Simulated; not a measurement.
# RuNi at 2 levels of theory: results, times and hardware

The system is a crystal of composition RuNi. A relaxation of cell and atoms at the r²SCAN level (2 atoms, 6×6×6 k mesh) finished in 14 s, on 1 thread of an Intel Xeon 6975P-C (Granite Rapids).

Starting cell: 2 atoms, space group Fm-3m, edges of 3.302 Å, angles of 60°, 12.73 Å³ per atom. Relaxations of cell and atoms, computed with an electronic-structure code. Further output: populations. Settings: a 6×6×6 k mesh; spin-polarised.

| Method | Basis | Relaxed volume (Å³/atom) | Gap (eV) | Net moment (μB) | Wall time | Hardware |
| --- | --- | --- | --- | --- | --- | --- |
| PBE | PAW, 420 eV | 14.41 | none | 2.05 | 9.6 s | 1 thread, Arm Neoverse V1 |
| r²SCAN | PAW, 500 eV | 14.32 | none | 2.76 | 14 s | 1 thread, Intel Xeon 6975P-C (Granite Rapids) |

No cost ratio is given, since the runs differ in hardware and settings.

The r²SCAN run was launched with `dft run input.yaml --threads 1 --pin off --max-ram 2560MiB --backend cpu --events-out ev --progress --plain --runs-dir out`.

Each time is the wall time of a single run on a host shared with other jobs, which makes it rough. The program was a development build of December 2026, and later builds may differ in speed. Some runs may not have reached the lowest state. The results hold for the settings shown, and need not be converged.
